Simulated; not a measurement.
# How long does B3LYP take for Si3S6?

Si3S6 has 9 atoms, and is taken here with a charge of +1 and with spin multiplicity 2. A run at the B3LYP-D4/def2-TZVP level (333 basis functions) needed 29 s, on 4 threads of an Arm Neoverse V2, building on an earlier run. Every run below took under a minute.

Neighbour distances: S–S 2.13 Å, Si–S 1.96 to 2.18 Å. Single points, computed with an electronic-structure code. Settings: def2-TZVP (333 functions); unrestricted; no search from other starts. Hardware for each run: 4 threads of an Arm Neoverse V2.
- PBE-D4 (started from an earlier run): 13 s; energy −3256.29014 hartree
- B3LYP-D4 (started from an earlier run): 29 s; energy −3257.86506 hartree
- PBE0-D4: 35 s; energy −3256.52174 hartree

No ratio to PBE-D4 is drawn for B3LYP-D4 or PBE0-D4, because of different settings or a start from an earlier run.

The B3LYP-D4 run was launched with `dft run in.yaml --threads 4 --pin off --events-out ev --progress --plain --max-ram 4787MiB`.

Each time is the wall time of a single run on a host shared with other jobs, which makes it rough. The program was a development build of December 2026, and later builds may differ in speed. The results hold for the settings shown, and need not be converged.
